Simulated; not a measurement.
What PBE and HSE06 cost for W31S63Br

The system is a supercell of composition W31S63Br with a charge of −1 per cell. A run at the HSE06 level (95 atoms, 1×1×1 shifted k mesh) needed 37 s, on one NVIDIA H100 GPU and 4 threads of an AMD EPYC 7R13 (Zen 3), building on an earlier run. Every run below took under a minute.

Cell: 95 atoms, edges of 12.508, 12.508 and 12.165 Å, angles of 90°, 90° and 120°, 17.35 Å³ per atom. Single points with forces, run with an electronic-structure code. Settings: no spin polarisation. Each one ran with one NVIDIA H100 GPU and 4 threads of an AMD EPYC 7R13 (Zen 3).

Method  Basis                         k mesh         Gap (eV)  Largest force (eV/Å)  Wall time  Notes
PBE     PAW (an earlier set), 420 eV  2×2×2 shifted  0.21      0.175                 21 s       started from an earlier run; also populations and analysis of states
r²SCAN  PAW (an earlier set), 500 eV  1×1×1 shifted  0.28      0.308                 8.8 s
HSE06   PAW (an earlier set), 420 eV  1×1×1 shifted  0.59      0.565                 37 s       started from an earlier run; also populations and analysis of states

No ratio to PBE is drawn for r²SCAN or HSE06, since the runs differ in settings.

Times are wall-clock times, each measured once on a shared host, where other jobs can slow it. Other jobs may have used the GPU too. The times of the program are those of a development build of December 2026. Gaps lie between the cell's highest filled and lowest empty level on the k mesh. The results hold for the settings shown, and need not be converged.
